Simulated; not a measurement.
# Si2H7 at 5 levels of theory: results, times and hardware

Si2H7 has 9 atoms, and is taken here with a charge of +1 and with spin multiplicity 1. A geometry optimisation at the B3LYP-D4/def2-TZVPP level (182 basis functions) needed 88 s, on 4 threads of an Intel Xeon at 2.5 GHz (Skylake/Cascade Lake). Every run below took under five minutes.

Neighbour distances at the start: Si–H 1.49 to 1.64 Å. Geometry optimisations, computed with an electronic-structure code.

| Method | Basis | Energy (hartree) | Wall time | Hardware |
| --- | --- | --- | --- | --- |
| LDA | def2-SVP (71 functions) | −580.25921 | 1.9 s | 2 threads, Intel Xeon Platinum 8488C (Sapphire Rapids) |
| r²SCAN-D4 | def2-TZVPP (182 functions) | −582.82324 | 69 s | 4 threads, Intel Xeon at 2.5 GHz (Skylake/Cascade Lake) |
| HF | 6-31G* (52 functions) | −581.60226 | 1.7 s | 2 threads, Intel Xeon Platinum 8488C (Sapphire Rapids) |
| B3LYP-D4 | def2-TZVPP (182 functions) | −582.94606 | 88 s | 4 threads, Intel Xeon at 2.5 GHz (Skylake/Cascade Lake) |
| PBE0-D4 | def2-TZVPP (182 functions) | −582.63179 | 13 s | 4 threads, Intel Xeon 6975P-C (Granite Rapids) |

No ratio to LDA/def2-SVP is drawn for r²SCAN-D4/def2-TZVPP, B3LYP-D4/def2-TZVPP or PBE0-D4/def2-TZVPP, since the runs differ in hardware and settings.

The B3LYP-D4/def2-TZVPP run was launched with `dft run input.yaml --threads 4 --pin off --max-ram 10240MiB --backend cpu --events-out ev --progress --plain --runs-dir out`.

Each time is the wall time of a single run on a shared host, where other jobs can slow it. The times of the program are those of a development build of December 2026. Unless noted, its times include a search for a lower state from other starts. Results belong to these settings; their convergence is not shown here.
